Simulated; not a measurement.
# Timings for CHFLiSi: HF and r²SCAN

CHFLiSi (SMILES [CH]=[Si+][Li-][F]) has 5 atoms, and is taken here as neutral and with spin multiplicity 2. A run at the r²SCAN-D4/def2-SVP level (60 basis functions) took 4.2 s, on 1 thread of an Arm Neoverse V1.

Neighbour distances: Si–C 1.73 Å, Li–Si 2.60 Å, Li–F 1.58 Å, C–H 1.07 Å. Single points, run with an electronic-structure code. Settings: unrestricted. Each one ran with 1 thread of an Arm Neoverse V1.

| Method | Basis | Energy (hartree) | Wall time | Notes |
| --- | --- | --- | --- | --- |
| r²SCAN-D4 | def2-SVP (60 functions) | −435.16249 | 4.2 s | no search from other starts |
| HF | STO-3G (25 functions) | −428.82711 | 0.95 s |  |

No ratio is drawn from the two times, since the runs differ in settings. ⟨S²⟩ of the unrestricted determinant reaches 1.45, against 0.75 for a pure spin state.

The r²SCAN-D4/def2-SVP run was launched with `dft run input.yaml --threads 1 --pin off --max-ram 2610MiB --events-out events.jsonl --progress --plain --runs-dir runs`.

Each time is the wall time of a single run on a host shared with other jobs, which makes it rough. The program was a development build of December 2026, and later builds may differ in speed. Unless noted, its times include a search for a lower state from other starts. The results hold for the settings shown, and need not be converged.
